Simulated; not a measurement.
# How long does HSE06 take for LaYO3?

The system is a crystal of composition LaYO3. A run at the HSE06 level (15 atoms, 4×4×2 k mesh) needed 2.4 min, on one NVIDIA H100 GPU and 2 threads of an AMD EPYC 7R13 (Zen 3).

Cell: 15 atoms, space group Cm, edges of 7.422, 7.422 and 8.961 Å, angles of 99.6°, 99.6° and 28.2°, 15.30 Å³ per atom. Single points with forces, stress and bands on a path, computed with an electronic-structure code. Settings: no spin polarisation. Hardware for each run: one NVIDIA H100 GPU and 2 threads of an AMD EPYC 7R13 (Zen 3).
- PBE (plane waves to 420 eV with PAW; 8×8×4 mesh): 22 s; gap 3.69 eV, pressure 1.7 GPa, largest force 0.064 eV/Å
- r²SCAN (plane waves to 500 eV with PAW; 8×8×4 mesh): 25 s; gap 4.14 eV, pressure 0.0 GPa, largest force 0.003 eV/Å
- HSE06 (plane waves to 420 eV with PAW; 4×4×2 mesh; also fields on a grid): 2.4 min; gap 5.18 eV, pressure −1.1 GPa, largest force 0.120 eV/Å
- PBE0 (plane waves to 420 eV with PAW; 4×4×2 mesh): 2.3 min; gap 5.93 eV, pressure −1.1 GPa, largest force 0.112 eV/Å

No ratio to PBE is drawn for r²SCAN, HSE06 or PBE0, since the runs differ in settings.

Starting cell: 15 atoms, space group Cm, edges of 7.473, 7.473 and 8.994 Å, angles of 99.9°, 99.9° and 28.1°, 15.51 Å³ per atom. Relaxation of cell and atoms, run with an electronic-structure code. Settings: plane waves to 500 eV with PAW; a 6×6×4 k mesh; no spin polarisation. r²SCAN took 53 s on one NVIDIA H100 GPU and 2 threads of an AMD EPYC 7R13 (Zen 3). Result: relaxed volume 15.30 Å³/atom, gap 4.14 eV.

Each time is the wall time of a single run on a host shared with other jobs, which makes it rough. Other jobs may have used the GPU too. The program was a development build of December 2026, and later builds may differ in speed. Gaps are read on the k mesh, which can miss the band edges. Results belong to these settings; their convergence is not shown here.
